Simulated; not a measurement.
# ZrGe12 at 6 levels of theory: results, times and hardware

ZrGe12 has 13 atoms, and is taken here with a charge of +1 and with spin multiplicity 2. A run at the RPA@PBE/def2-SVP level (415 basis functions) needed 19 s, on one NVIDIA H100 GPU and 2 threads of an AMD EPYC 7R13 (Zen 3), building on an earlier run. Every run below took under five minutes.

Neighbour distances: Zr–Ge 2.73 to 3.41 Å, Ge–Ge 2.49 to 2.92 Å. Single points, run with an electronic-structure code. Settings: unrestricted.

| Method | Basis | Energy (hartree) | Correlation energy (hartree) | Wall time | Hardware | Notes |
| --- | --- | --- | --- | --- | --- | --- |
| PBE-D4 | def2-SVP (415 functions) | −24964.45507 | – | 34 s | 1 × NVIDIA H100 + 2 threads, AMD EPYC 7R13 (Zen 3) | density fitting; core potential; started from an earlier run |
| r²SCAN-D4 | def2-TZVP (616 functions) | −24971.16929 | – | 12 s | 1 × NVIDIA H100 + 2 threads, AMD EPYC 7R13 (Zen 3) | no search from other starts; density fitting; core potential; started from an earlier run |
| HF | STO-3G (243 functions) | −28124.31701 | – | 3.7 min | 2 threads, AMD EPYC 7R13 (Zen 3) | no search from other starts |
| PBE0-D4 | def2-SVP (415 functions) | −24964.98338 | – | 18 s | 1 × NVIDIA H100 + 2 threads, AMD EPYC 7R13 (Zen 3) | no search from other starts; density fitting; core potential; started from an earlier run |
| MP2 | def2-SVP (415 functions) | −24950.75729 | −3.14885 | 21 s | 1 × NVIDIA H100 + 2 threads, AMD EPYC 7R13 (Zen 3) | 108 frozen orbitals; no search from other starts; core potential; started from an earlier run |
| RPA@PBE | def2-SVP (415 functions) | −24951.54046 | −4.17289 | 19 s | 1 × NVIDIA H100 + 2 threads, AMD EPYC 7R13 (Zen 3) | 108 frozen orbitals; no search from other starts; core potential; started from an earlier run |

No ratio to PBE-D4/def2-SVP is drawn for the higher levels, since the runs differ in settings. ⟨S²⟩ of the unrestricted determinant reaches 2.29, against 0.75 for a pure spin state.

The RPA@PBE/def2-SVP run was launched with `dft run in.yaml --threads 2 --pin off --events-out ev --progress --plain --max-ram 32768MiB --backend cuda --devices 0, --max-vram 18GiB`.

Each time is the wall time of a single run on a host shared with other jobs, which makes it rough. Other jobs may have used the GPU too. The program was a development build of December 2026, and later builds may differ in speed. Unless noted, its times include a search for a lower state from other starts. Results belong to these settings; their convergence is not shown here.
